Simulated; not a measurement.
# How long does HSE06 take for Si18BiN23?

The system is a supercell of composition Si18BiN23. A run at the HSE06 level (42 atoms, 1×1×1 shifted k mesh) needed 47 s, on 7 threads of an Arm Neoverse V2. Every run below took under a minute.

Starting cell: 42 atoms, edges of 7.625, 7.625 and 8.731 Å, angles of 90°, 90° and 120°, 10.47 Å³ per atom. Relaxation of the atoms, computed with an electronic-structure code. Further output: populations. Settings: plane waves to 420 eV with PAW; a 1×1×1 shifted k mesh; no spin polarisation; symmetry off. PBEsol took 31 s on 7 threads of an Arm Neoverse V2. Result: gap 2.72 eV.

Cell: 42 atoms, edges of 7.625, 7.625 and 8.731 Å, angles of 90°, 90° and 120°, 10.47 Å³ per atom. Its atoms' positions may differ from those above. Single point with forces, populations and analysis of states, run with an electronic-structure code. Settings: plane waves to 420 eV with PAW; a 1×1×1 shifted k mesh; no spin polarisation; symmetry off. HSE06 took 47 s on 7 threads of an Arm Neoverse V2. Result: gap 3.74 eV, largest force 0.450 eV/Å.

At one k point in this cell, the results of HSE06 may be off.

The HSE06 run was launched with `dft run in.yaml --threads 7 --pin off --max-ram 26600MiB --runs-dir r --events-out ev --progress --plain`.

Times are wall-clock times, each measured once on a shared host, where other jobs can slow it. The times of the program are those of a development build of December 2026. Gaps lie between the cell's highest filled and lowest empty level on the k mesh. The 1×1×1 mesh is coarse, and a denser one would cost more. Results belong to these settings; their convergence is not shown here.
